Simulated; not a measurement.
# C2H9NSi2: results and run times by method

C2H9NSi2 (SMILES C=N[SiH](C)[SiH3]) has 14 atoms, and is taken here as neutral and with spin multiplicity 1. A run at the CCSD(T)/def2-TZVPP level (303 basis functions) took 22 min, on 4 threads of an Arm Neoverse N1.

Neighbour distances include: Si–Si 2.34 Å, Si–N 1.75 Å, Si–C 1.88 Å, C–N 1.26 Å. Single points, run with an electronic-structure code. Each one ran with 4 threads of an Arm Neoverse N1.

| Method | Basis | Energy (hartree) | Correlation energy (hartree) | HOMO–LUMO gap (eV) | Dipole (D) | Wall time | Notes |
| --- | --- | --- | --- | --- | --- | --- | --- |
| PBE-D4 | def2-TZVPP (303 functions) | −714.95528 | – | 3.63 | 2.00 | 5.5 s | also forces |
| r²SCAN-D4 | def2-TZVPP (303 functions) | −715.29680 | – | 4.11 | 2.07 | 10 s | also forces |
| B3LYP-D4 | def2-TZVPP (303 functions) | −715.50209 | – | 5.65 | 2.08 | 12 s | also forces |
| PBE0-D4 | def2-TZVPP (303 functions) | −715.02842 | – | 6.11 | – | 7.0 s |  |
| ωB97X-V | def2-TZVPP (303 functions) | −715.29903 | – | 10.82 | – | 18 s |  |
| B2PLYP | def2-TZVPP (303 functions) | −715.06620 | – | – | – | 14 s | 13 frozen orbitals |
| MP2 | def2-QZVPP (581 functions) | −714.23119 | −0.84263 | – | – | 60 s | 13 frozen orbitals |
| CCSD(T) | def2-TZVPP (303 functions) | −714.25195 | −0.88770 | – | – | 22 min | 13 frozen orbitals |

At the same numerical settings on the same kind of machine, r²SCAN-D4/def2-TZVPP took about 1.8 times as long as PBE-D4/def2-TZVPP, and B3LYP-D4/def2-TZVPP about 2.1 times. No ratio to PBE-D4/def2-TZVPP is drawn for the other higher levels, since the runs differ in settings.

The CCSD(T)/def2-TZVPP run was launched with `dft run in.yaml --threads 4 --pin off --events-out ev --progress --plain --max-ram 10444MiB`.

Times are wall-clock times, each measured once on a host shared with other jobs, which makes it rough. The program was a development build of December 2026, and later builds may differ in speed. Unless noted, its times include a search for a lower state from other starts. The results hold for the settings shown, and need not be converged.
